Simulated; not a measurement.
C3H10AlNO at 2 levels of theory: results, times and hardware

C3H10AlNO (SMILES C[O][AlH][N](C)C) has 16 atoms, and is taken here as neutral and with spin multiplicity 3, which need not be its ground state. A run at the r²SCAN-D4/def2-SVP level (138 basis functions) needed 4.2 s, on 4 threads of an Arm Neoverse V1.

Neighbour distances include: Al–O 1.65 Å, Al–N 1.80 Å, C–O 1.40 Å, C–N 1.45 Å. Single point, computed with an electronic-structure code. Settings: def2-SVP (138 functions); unrestricted; no search from other starts. r²SCAN-D4 took 4.2 s on 4 threads of an Arm Neoverse V1. Result: energy −492.18517 hartree.

Another geometry was used too. Neighbour distances include: Al–O 1.60 Å, Al–N 1.96 Å, C–O 1.41 Å, C–N 1.21 to 1.58 Å. The geometry need not be a minimum. Single point, computed with an electronic-structure code. Settings: aug-pcseg-2 (510 functions); unrestricted. LDA took 9.0 s on one NVIDIA H100 GPU and 2 threads of an AMD EPYC 7R13 (Zen 3). Result: energy −489.49815 hartree.

The r²SCAN-D4/def2-SVP run was launched with:
    dft run input.yaml --threads 4 --pin off --max-ram 7830MiB --events-out events.jsonl --progress --plain --runs-dir runs

Each time is the wall time of a single run on a shared host, where other jobs can slow it. Other jobs may have used the GPU too. The times of the program are those of a development build of December 2026. Unless noted, its times include a search for a lower state from other starts. Results belong to these settings; their convergence is not shown here.
